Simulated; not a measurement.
# What PBE and PBE0 cost for MnBr2

MnBr2 has 3 atoms, and is taken here with a charge of +1 and with spin multiplicity 1. A run at the PBE0-D4/def2-TZVP level (141 basis functions) finished in 6.0 s, on 4 threads of an Arm Neoverse V2, building on an earlier run. Every run below took under a minute.

Neighbour distances: Mn–Br 2.29 Å. Single points, run with an electronic-structure code. Settings: def2-TZVP (141 functions); no search from other starts; started from an earlier run. Each run used 4 threads of an Arm Neoverse V2.
- PBE-D4: 7.0 s; energy −6297.97359 hartree
- r²SCAN-D4: 31 s; energy −6298.90067 hartree, HOMO–LUMO gap 0.27 eV
- PBE0-D4: 6.0 s; energy −6298.11728 hartree, HOMO–LUMO gap 2.97 eV

No ratio to PBE-D4 is drawn for r²SCAN-D4 or PBE0-D4, because of a start from an earlier run.

The PBE0-D4 run was launched with `dft run in.yaml --threads 4 --pin off --events-out ev --progress --plain --max-ram 3916MiB`.

Each time is the wall time of a single run on a shared host, where other jobs can slow it. The times of the program are those of a development build of December 2026. Results belong to these settings; their convergence is not shown here.
